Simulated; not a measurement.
# What PBE and CCSD(T) cost for CH4GeO

CH4GeO (SMILES [C-]#[O+].[GeH4]) has 7 atoms, and is taken here as neutral and with spin multiplicity 1. A run at the CCSD(T)/def2-TZVPPD level (199 basis functions) finished in 12 s, on 4 threads of an Intel Xeon 6975P-C (Granite Rapids).

Neighbour distances: C–O 1.12 Å, Ge–H 1.53 to 1.54 Å. No bond of normal length joins CO and GeH4, which come within 3.44 Å. Single points, computed with an electronic-structure code. Each run used 4 threads of an Intel Xeon 6975P-C (Granite Rapids).

| Method | Basis | Energy (hartree) | Correlation energy (hartree) | Wall time | Notes |
| --- | --- | --- | --- | --- | --- |
| BLYP-D4 | def2-TZVPPD (199 functions) | −2192.78682 | – | 0.75 s |  |
| PBE-D4 | def2-TZVPPD (199 functions) | −2192.29638 | – | 0.65 s |  |
| B97M-V | def2-TZVPPD (199 functions) | −2192.34517 | – | 2.1 s |  |
| r²SCAN-D4 | def2-TZVPPD (199 functions) | −2192.67493 | – | 1.2 s |  |
| HF | STO-3G (32 functions) | −2165.29785 | – | 0.10 s |  |
| B3LYP-D4 | def2-TZVPPD (199 functions) | −2192.80990 | – | 1.1 s |  |
| HSE06-D4 | def2-TZVPPD (199 functions) | −2192.34797 | – | 1.1 s |  |
| ωB97M-V | def2-TZVPPD (199 functions) | −2192.59216 | – | 2.6 s |  |
| B2PLYP | def2-TZVPPD (199 functions) | −2192.30288 | – | 1.9 s | 11 frozen orbitals |
| MP2 | def2-QZVPPD (356 functions) | −2191.43688 | −0.92465 | 5.5 s | 11 frozen orbitals |
| CCSD(T) | def2-TZVPPD (199 functions) | −2191.15087 | −0.68555 | 12 s | 11 frozen orbitals |

On like hardware and at like settings, ωB97M-V/def2-TZVPPD took about 1.2 times as long as B97M-V/def2-TZVPPD, B2PLYP/def2-TZVPPD about 0.90 times and CCSD(T)/def2-TZVPPD about 5.8 times. A ratio under one can come from fewer iterations or a quieter host. No ratio to B97M-V/def2-TZVPPD is drawn for MP2/def2-QZVPPD, since the runs differ in settings.

The CCSD(T)/def2-TZVPPD run was launched with `dft run in.yaml --threads 4 --pin off --events-out ev --progress --plain --max-ram 9574MiB`.

Times are wall-clock times, each measured once on a host shared with other jobs, which makes it rough. The program was a development build of December 2026, and later builds may differ in speed. Unless noted, its times include a search for a lower state from other starts. Results belong to these settings; their convergence is not shown here.
